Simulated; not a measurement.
# WIn31P32 at 2 levels of theory: results, times and hardware

The system is a supercell of composition WIn31P32 with a charge of +1 per cell. A run at the HSE06 level (64 atoms, 1×1×1 shifted k mesh) needed 37 s, on one NVIDIA GB200 GPU and 8 threads of an Arm Neoverse V2. Every run below took under a minute.

Cell: 64 atoms, edges of 11.756 Å, angles of 90°, 25.39 Å³ per atom. Single points with forces, populations and analysis of states, computed with an electronic-structure code. Settings: a 1×1×1 shifted k mesh; no spin polarisation; symmetry off. Each run used one NVIDIA GB200 GPU and 8 threads of an Arm Neoverse V2.

| Method | Basis | Gap (eV) | Largest force (eV/Å) | Wall time |
| --- | --- | --- | --- | --- |
| r²SCAN | PAW, 500 eV | none | 0.130 | 6.3 s |
| HSE06 | PAW, 420 eV | 0.73 | 0.320 | 37 s |

No ratio is drawn from the two times, since the runs differ in settings.

The HSE06 run was launched with `dft run in.yaml --threads 8 --pin off --max-ram 118750MiB --runs-dir r --events-out ev --progress --plain --backend cuda --devices 0, --max-vram 170GiB`.

Times are wall-clock times, each measured once on a host shared with other jobs, which makes it rough. Other jobs may have used the GPU too. The program was a development build of December 2026, and later builds may differ in speed. Gaps lie between the cell's highest filled and lowest empty level on the k mesh. The 1×1×1 mesh is coarse, and a denser one would cost more. Results belong to these settings; their convergence is not shown here.
